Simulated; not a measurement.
What HF and r²SCAN cost for C2H4AlN

C2H4AlN has 8 atoms, and is taken here as neutral and with spin multiplicity 1. A run at the r²SCAN-D4/def2-SVP level (80 basis functions) took 1.2 s, on 2 threads of an Arm Neoverse V2. Every run below took under ten seconds.

Neighbour distances include: Al–N 1.83 Å, Al–C 1.95 to 2.22 Å, C–N 1.40 Å, C–C 1.36 Å. Single points, run with an electronic-structure code. Each run used 2 threads of an Arm Neoverse V2.

Method     Basis                    Energy (hartree)  Wall time  Notes
r²SCAN-D4  def2-SVP (80 functions)  −375.48122        1.2 s      no search from other starts
HF         STO-3G (28 functions)    −369.82572        0.10 s

No cost ratio is given, since the runs differ in settings.

The r²SCAN-D4/def2-SVP run was launched with:
    dft run input.yaml --threads 2 --pin off --max-ram 4350MiB --events-out events.jsonl --progress --plain --runs-dir runs

Each time is the wall time of a single run on a shared host, where other jobs can slow it. The times of the program are those of a development build of December 2026. Unless noted, its times include a search for a lower state from other starts. The results hold for the settings shown, and need not be converged.
